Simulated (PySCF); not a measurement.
# How long does PBE0 take for YbPH3?

YbPH3 has 5 atoms, and is taken here with a charge of +3 and with spin multiplicity 1. A run at the PBE0 level (66 basis functions) took 1.8 s in PySCF, on 2 threads of an Arm Neoverse V1, building on an earlier run. Every run below took under ten seconds.

Neighbour distances: Yb–P 2.87 Å, P–H 1.44 Å. Single points with forces, computed with PySCF 2.14.0. Settings: Yb lcecp-1-SVP with ECP59, P def2-SVP, H def2-SVP (66 functions); density fitting; 13 f electrons in the core, outside the multiplicity; started from an earlier run. Hardware for each run: 2 threads of an Arm Neoverse V1.

| Method | Energy (hartree) | HOMO–LUMO gap (eV) | Wall time |
| --- | --- | --- | --- |
| r²SCAN | −381.07499 | 3.66 | 2.8 s |
| CAM-B3LYP | −381.04995 | 6.82 | 2.6 s |
| PBE0 | −380.94461 | 4.89 | 1.8 s |
| ωB97X | −381.08667 | 9.52 | 2.4 s |

No ratio to r²SCAN is drawn for CAM-B3LYP, PBE0 or ωB97X, because of a start from an earlier run.

The PBE0 run was launched with `OMP_NUM_THREADS=2 python run.py`.

Times are wall-clock times, each measured once on a shared host, where other jobs can slow it. Results belong to these settings; their convergence is not shown here.
